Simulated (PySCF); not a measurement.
# Timings for SiBrF3: RPA@PBE and G₀W₀@PBE0

The system is SiBrF3 in a periodic box. A run at the G₀W₀@PBE0 level (5 atoms, 1×1×1 k mesh) took 25 s in PySCF, on 2 threads of an Intel Xeon at 2.7 GHz, building on an earlier run. Every run below took under a minute.

Cell: 5 atoms, edges of 12.000 Å, angles of 90°. Single points, computed with PySCF 2.14.0. Settings: Gaussian basis def2-svp (all-electron); a 1×1×1 k mesh; no spin polarisation; integrals read from an earlier run. Each run used 2 threads of an Intel Xeon at 2.7 GHz.
- RPA@PBE (17 frozen bands; time includes a second solve with a finite-size correction): 38 s; correlation energy −6.678 eV/atom
- G₀W₀@PBE0 (17 frozen bands): 25 s; gap 14.51 eV

No ratio is drawn from the two times, because of a start from an earlier run. The 14.51 eV of G₀W₀@PBE0 is a quasiparticle gap; its starting point has 9.78 eV.

The G₀W₀@PBE0 run was launched with `OMP_NUM_THREADS=2 python -u run.py > log`.

Times are wall-clock times, each measured once on a shared host, where other jobs can slow it. Gaps lie between the cell's highest filled and lowest empty level on the k mesh. The results hold for the settings shown, and need not be converged.
